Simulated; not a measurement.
# The cost of calculations on C9H10

C9H10 has 19 atoms, and is taken here with a charge of −1 and with spin multiplicity 2. A run at the PBE-QIDH/pcseg-2 level (410 basis functions) took 13 s, on one NVIDIA H100 GPU and 2 threads of an AMD EPYC 7R13 (Zen 3). Every run below took under a minute.

Neighbour distances: C–C 1.33 to 1.50 Å, C–H 1.08 to 1.09 Å. Single points with forces, computed with an electronic-structure code.

| Method | Basis | Energy (hartree) | Wall time | Hardware | Notes |
| --- | --- | --- | --- | --- | --- |
| r²SCAN50 | STO-3G (55 functions) | −344.34136 | 7.0 s | 2 threads, AMD EPYC 7R13 (Zen 3) | restricted open-shell |
| PBE-QIDH | pcseg-2 (410 functions) | −348.55217 | 13 s | 1 × NVIDIA H100 + 2 threads, AMD EPYC 7R13 (Zen 3) | 9 frozen orbitals; unrestricted |

No cost ratio is given, since the runs differ in hardware and settings.

The PBE-QIDH/pcseg-2 run was launched with `dft run in.yaml --threads 2 --pin off --events-out ev --progress --plain --max-ram 22528MiB --backend cuda --devices 0, --max-vram 18GiB`.

Each time is the wall time of a single run on a host shared with other jobs, which makes it rough. Other jobs may have used the GPU too. The program was a development build of December 2026, and later builds may differ in speed. Unless noted, its times include a search for a lower state from other starts. Results belong to these settings; their convergence is not shown here.
